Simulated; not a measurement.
# The cost of calculations on SO2F

SO2F has 4 atoms, and is taken here as neutral and with spin multiplicity 2. A run at the CCSD(T)/def2-SVP level (60 basis functions) needed 5.4 s, on 1 thread of an Intel Xeon Platinum 8259CL (Cascade Lake). Every run below took under a minute.

Neighbour distances: S–F 1.61 Å, S–O 1.46 Å. Single points, run with an electronic-structure code. Settings: def2-SVP (60 functions); unrestricted. Each one ran with 1 thread of an Intel Xeon Platinum 8259CL (Cascade Lake).

| Method | Energy (hartree) | Correlation energy (hartree) | Wall time | Notes |
| --- | --- | --- | --- | --- |
| BLYP | −648.04011 | – | 1.6 s |  |
| PBE | −647.65918 | – | 2.0 s |  |
| r²SCAN | −647.92242 | – | 3.3 s |  |
| HF | −646.22014 | – | 2.1 s |  |
| B3LYP | −648.06023 | – | 2.6 s |  |
| PBE0-D4 | −647.66573 | – | 2.2 s |  |
| ωB97M-V | −647.96266 | – | 11 s |  |
| B2PLYP | −647.71269 | – | 2.8 s | 8 frozen orbitals |
| MP2 | −646.91466 | −0.69452 | 3.6 s | 8 frozen orbitals |
| RPA@PBE | −647.18897 | −1.02621 | 2.6 s | 8 frozen orbitals |
| CCSD(T) | −646.93984 | −0.71970 | 5.4 s | 8 frozen orbitals |

No ratio to PBE is drawn for the higher levels, because of different settings or searches for a lower state. MP2 gives 97 % of the correlation energy of CCSD(T).

The CCSD(T) run was launched with `dft run molecule.yaml --threads 1 --pin off --max-ram 3480MiB --events-out events.jsonl --progress --plain --runs-dir runs`.

Times are wall-clock times, each measured once on a shared host, where other jobs can slow it. The program was a development build of December 2026, and later builds may differ in speed. Unless noted, its times include a search for a lower state from other starts. Results belong to these settings; their convergence is not shown here.
